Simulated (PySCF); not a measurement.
# The cost of calculations on C11H12

C11H12 (SMILES C=Cc1cccc(C(=C)C)c1) has 23 atoms, and is taken here as neutral and with spin multiplicity 1. An NMR calculation at the PBE0/pcSseg-1 level (247 basis functions) needed 2.2 min in PySCF, on 1 thread of an AMD EPYC.

Neighbour distances: C–C 1.34 to 1.50 Å, C–H 1.09 to 1.10 Å. NMR calculations, computed with PySCF 2.14.0 (with in-house routines). Settings: pcSseg-1 (247 functions); density fitting.

| Method | Mean C shielding (ppm) | Mean H shielding (ppm) | HOMO–LUMO gap (eV) | Wall time | Hardware | Notes |
| --- | --- | --- | --- | --- | --- | --- |
| CAM-B3LYP | 54.6 | 25.87 | 7.61 | 28 s | 2 threads, Intel Xeon 6975P-C (Granite Rapids) |  |
| PBE0 | 59.4 | 25.70 | 5.40 | 2.2 min | 1 thread, AMD EPYC | continuum solvent, cyclohexane |

No ratio is drawn from the two times, since the runs differ in hardware and settings.

Each time is the wall time of a single run on a shared host, where other jobs can slow it. The results hold for the settings shown, and need not be converged.
